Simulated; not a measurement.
# Si2H5O at 2 levels of theory: results, times and hardware

Si2H5O (SMILES [SiH2-]O[SiH3]) has 8 atoms, and is taken here with a charge of −1 and with spin multiplicity 3, which need not be its ground state. A run at the PBE0/def2-TZVPD level (171 basis functions) needed 11 s, on 2 threads of an Arm Neoverse V2.

Neighbour distances: Si–O 1.63 to 1.81 Å, Si–H 1.50 to 1.56 Å. Single point, run with an electronic-structure code. Settings: def2-TZVPD (171 functions); unrestricted. PBE0 took 11 s on 2 threads of an Arm Neoverse V2. Result: energy −656.90225 hartree.

Another geometry was used too. Neighbour distances: Si–O 1.56 to 1.77 Å, Si–H 1.48 to 1.51 Å. Single point, computed with an electronic-structure code. Settings: def2-SVPD (111 functions); unrestricted; no search from other starts. r²SCAN-D4 took 3.6 s on 2 threads of an Arm Neoverse V2. Result: energy −656.84640 hartree.

The PBE0/def2-TZVPD run was launched with `dft run input.yaml --threads 2 --pin off --max-ram 4350MiB --events-out events.jsonl --progress --plain --runs-dir runs`.

Each time is the wall time of a single run on a shared host, where other jobs can slow it. The program was a development build of December 2026, and later builds may differ in speed. Unless noted, its times include a search for a lower state from other starts. Results belong to these settings; their convergence is not shown here.
